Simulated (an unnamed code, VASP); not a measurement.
Be2SeO: results and run times by method

The system is a crystal of composition Be2SeO. A run at the G₀W₀@PBE level (4 atoms, 6×6×4 k mesh) needed 16 min in the unnamed code, on 2 threads of an Arm Neoverse V2.

Cell: 4 atoms, space group P3m1, edges of 3.245, 3.245 and 5.208 Å, angles of 90°, 90° and 120°, 11.87 Å³ per atom. Single points, computed with the unnamed code. Settings: no spin polarisation.

Method      Basis        k mesh  Gap (eV)  Pressure (GPa)  Largest force (eV/Å)  Wall time  Hardware                          Notes
PBE         PAW, 420 eV  6×6×4   0.55      1.7             0.177                 0.29 s     4 threads, AMD EPYC 9R45 (Zen 5)  also forces and stress
r²SCAN      PAW, 500 eV  9×9×4   1.02      0.0             0.004                 5.9 s      2 threads, Arm Neoverse V1        also forces and stress
HSE06       PAW, 420 eV  6×6×4   1.46      −1.0            0.067                 31 s       4 threads, Arm Neoverse V1        also forces, stress and bands on a path
G₀W₀@HSE06  PAW, 420 eV  6×6×4   2.40      –               –                     4.6 min    2 threads, Arm Neoverse V2        178 empty bands; screening to 140 eV; contour deformation
G₀W₀@LDA    PAW, 420 eV  6×6×4   1.92      –               –                     3.3 min    2 threads, Arm Neoverse V2        178 empty bands; screening to 140 eV; contour deformation
G₀W₀@PBE    PAW, 420 eV  6×6×4   2.08      –               –                     16 min     2 threads, Arm Neoverse V2        328 empty bands; screening to 210 eV; contour deformation

No ratio to PBE is drawn for the higher levels, since the runs differ in hardware and settings. The gap is 0.91 eV wider with HSE06 than with PBE. The 2.40 eV of G₀W₀@HSE06 is a quasiparticle gap; its starting point has 1.46 eV.

The cell is the same as above. Single points with forces and stress, run with VASP 6.6.1. Settings: plane waves to 520 eV with PAW (Be, O, Se); no spin polarisation.

Method  k mesh  Gap (eV)  Pressure (GPa)  Largest force (eV/Å)
PBE     4×4×4   0.53      2.5             0.204
r²SCAN  6×6×4   1.00      0.4             0.028
HSE06   6×6×2   1.47      −1.0            0.033

The G₀W₀@PBE run was launched with:
    dft run input.yaml --threads 2 --pin off --max-ram 3686MiB --backend cpu --events-out ev --progress --plain --runs-dir out

Times are wall-clock times, each measured once on a shared host, where other jobs can slow it. The unnamed code was a development build of December 2026, and later builds may differ in speed. Gaps are read on the k mesh, which can miss the band edges. Results belong to these settings; their convergence is not shown here.
